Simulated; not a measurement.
# Timings for BeLu2Te4: PBEsol and r²SCAN

The system is a crystal of composition BeLu2Te4. A relaxation of cell and atoms at the r²SCAN+rVV10 level (7 atoms, 6×6×6 k mesh) took 2.8 min, on 4 threads of an Arm Neoverse V1.

Starting cell: 7 atoms, space group R-3m, edges of 13.758 Å, angles of 17°, 27.72 Å³ per atom. Relaxation of cell and atoms, computed with an electronic-structure code. Settings: plane waves to 500 eV with PAW; a 6×6×6 k mesh; no spin polarisation. r²SCAN+rVV10 took 2.8 min on 4 threads of an Arm Neoverse V1. Result: relaxed volume 28.70 Å³/atom, gap 0.86 eV.

Starting cell: 7 atoms, space group P1, edges of 13.588, 13.582 and 13.571 Å, angles of 17.2°, 17.3° and 17°, 27.20 Å³ per atom. Relaxation of cell and atoms, run with an electronic-structure code. Settings: plane waves to 420 eV with PAW; a 6×6×6 k mesh; no spin polarisation. PBEsol took 12 min on 4 threads of an Arm Neoverse V1. Result: relaxed volume 28.59 Å³/atom, gap 0.87 eV.

The r²SCAN+rVV10 run was launched with `dft run input.yaml --threads 4 --pin off --max-ram 4608MiB --backend cpu --events-out ev --progress --plain --runs-dir out`.

Times are wall-clock times, each measured once on a shared host, where other jobs can slow it. The times of the program are those of a development build of December 2026. Gaps are read on the k mesh, which can miss the band edges. The results hold for the settings shown, and need not be converged.
